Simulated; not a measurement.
# Timings for GaBNH2F: r²SCAN, CCSD(T) and more

GaBNH2F (SMILES FB[NH][Ga]) has 6 atoms, and is taken here as neutral and with spin multiplicity 1. A run at the CCSD(T)/def2-TZVP level (153 basis functions) needed 1.7 min, on 1 thread of an Intel Xeon at 2.5 GHz (Skylake/Cascade Lake). Every run below took under five minutes.

Neighbour distances include: Ga–N 1.94 Å, B–F 1.35 Å, B–N 1.40 Å, N–H 1.02 Å. Single points, run with an electronic-structure code. Each run used 1 thread of an Intel Xeon at 2.5 GHz (Skylake/Cascade Lake).
- PBE0 (def2-TZVPD, 186 functions; also forces): 17 s; energy −2105.24581 hartree, HOMO–LUMO gap 5.44 eV, dipole 2.32 D
- CCSD(T) (def2-TZVP, 153 functions; 12 frozen orbitals): 1.7 min; energy −2103.97664 hartree, correlation energy −0.78891 hartree

No cost ratio is given, since the runs differ in settings.

Another geometry was used too. Neighbour distances include: Ga–N 2.04 Å, B–F 1.41 Å, B–N 1.37 Å, N–H 1.01 Å. Single point, computed with an electronic-structure code. Settings: def2-SVP (84 functions); no search from other starts. r²SCAN-D4 took 5.1 s on 1 thread of an Intel Xeon at 2.5 GHz (Skylake/Cascade Lake). Result: energy −2105.12670 hartree, HOMO–LUMO gap 4.23 eV.

The CCSD(T)/def2-TZVP run was launched with `dft run input.yaml --threads 1 --pin off --max-ram 2610MiB --events-out events.jsonl --progress --plain --runs-dir runs`.

Each time is the wall time of a single run on a host shared with other jobs, which makes it rough. The program was a development build of December 2026, and later builds may differ in speed. Unless noted, its times include a search for a lower state from other starts. The results hold for the settings shown, and need not be converged.
